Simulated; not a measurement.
# How long does RPA@PBE take for Cd5?

Cd5 has 5 atoms, and is taken here with a charge of −1 and with spin multiplicity 2. A run at the RPA@PBE/def2-TZVPD level (200 basis functions) took 31 s, on 4 threads of an Intel Xeon at 2.5 GHz, building on an earlier run. Every run below took under five minutes.

Neighbour distances: Cd–Cd 3.11 to 3.31 Å. Single points, run with an electronic-structure code. Settings: def2-TZVPD (200 functions); unrestricted; no search from other starts; core potential; started from an earlier run. Each run used 4 threads of an Intel Xeon at 2.5 GHz.

| Method | Energy (hartree) | Correlation energy (hartree) | Wall time | Notes |
| --- | --- | --- | --- | --- |
| PBE | −838.99761 | – | 9.5 s | also forces |
| r²SCAN | −839.24619 | – | 20 s |  |
| HSE06 | −838.92036 | – | 21 s |  |
| PBE0 | −838.92273 | – | 23 s |  |
| ωB97M-V | −838.61605 | – | 1.7 min |  |
| MP2 | −836.94353 | −2.56133 | 49 s | no frozen orbitals |
| RPA@PBE | −837.59167 | −3.29902 | 31 s | no frozen orbitals |

No ratio to PBE is drawn for the higher levels, since the runs differ in settings. The highest filled level lies above zero in at least one run, where the extra charge is then held only by the finite basis. ⟨S²⟩ of the unrestricted determinant reaches 1.02, against 0.75 for a pure spin state.

The RPA@PBE run was launched with `dft run in.yaml --threads 4 --pin off --events-out ev --progress --plain --max-ram 4787MiB`.

Each time is the wall time of a single run on a shared host, where other jobs can slow it. The times of the program are those of a development build of December 2026. Results belong to these settings; their convergence is not shown here.
